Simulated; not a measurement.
# How long does r²SCAN take for Pb27SbS26?

The system is a supercell of composition Pb27SbS26 with a charge of −1 per cell. A run at the r²SCAN level (54 atoms, 2×2×2 k mesh) took 68 s, on 4 threads of an Intel Xeon Platinum 8488C (Sapphire Rapids). Every run below took under five minutes.

Starting cell: 54 atoms, edges of 12.583 Å, angles of 60°, 26.09 Å³ per atom. Relaxation of the atoms, computed with an electronic-structure code. Further output: populations, fields on a grid and field gradients. Settings: plane waves to 420 eV with PAW; a 2×2×2 k mesh; no spin polarisation. PBE took 98 s on 4 threads of an Intel Xeon Platinum 8488C (Sapphire Rapids). Result: gap 0.19 eV.

Cell: 54 atoms, edges of 12.583 Å, angles of 60°, 26.09 Å³ per atom. Its atoms' positions may differ from those above. Single point with forces, stress, populations and field gradients, run with an electronic-structure code. Settings: plane waves to 500 eV with PAW; a 2×2×2 k mesh; no spin polarisation. r²SCAN took 68 s on 4 threads of an Intel Xeon Platinum 8488C (Sapphire Rapids). Result: gap 0.41 eV, largest force 0.046 eV/Å.

The r²SCAN run was launched with `dft run input.yaml --threads 4 --pin off --max-ram 8192MiB --backend cpu --events-out ev --progress --plain --runs-dir out`.

Times are wall-clock times, each measured once on a shared host, where other jobs can slow it. The times of the program are those of a development build of December 2026. Gaps lie between the cell's highest filled and lowest empty level on the k mesh. Results belong to these settings; their convergence is not shown here.
